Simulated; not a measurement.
# What PBEsol and HSE06 cost for Sr8Hf7AlO24

The system is a supercell of composition Sr8Hf7AlO24. A run at the HSE06 level (40 atoms, 1×1×1 shifted k mesh) took 32 s, on one NVIDIA GB300 GPU and 8 threads of an Arm Neoverse V2. Every run below took under a minute.

Cell: 40 atoms, edges of 8.211 Å, angles of 90°, 13.84 Å³ per atom. Single point with forces, populations and analysis of states, computed with an electronic-structure code. Settings: plane waves to 420 eV with PAW; a 1×1×1 shifted k mesh; spin-polarised; symmetry off. HSE06 took 32 s on one NVIDIA GB300 GPU and 8 threads of an Arm Neoverse V2. Result: gap 0.67 eV, largest force 0.226 eV/Å, net moment 1.00 μB.

At one k point in this cell, the results of HSE06 may be off.

Starting cell: 40 atoms, edges of 8.211 Å, angles of 90°, 13.84 Å³ per atom. Its atoms' positions may differ from those above. Relaxation of the atoms, run with an electronic-structure code. Further output: populations. Settings: plane waves to 420 eV with PAW; a 1×1×1 shifted k mesh; spin-polarised; symmetry off. PBEsol took 46 s on one NVIDIA GB300 GPU and 8 threads of an Arm Neoverse V2. Result: gap 0.12 eV, net moment 1.00 μB.

The HSE06 run was launched with `dft run in.yaml --threads 8 --pin off --max-ram 118750MiB --runs-dir r --events-out ev --progress --plain --backend cuda --devices 0,`.

Times are wall-clock times, each measured once on a host shared with other jobs, which makes it rough. Other jobs may have used the GPU too. The program was a development build of December 2026, and later builds may differ in speed. With spin, its times can include a search for a lower state. Gaps lie between the cell's highest filled and lowest empty level on the k mesh. The 1×1×1 mesh is coarse, and a denser one would cost more. Some runs may not have reached the lowest state. The results hold for the settings shown, and need not be converged.
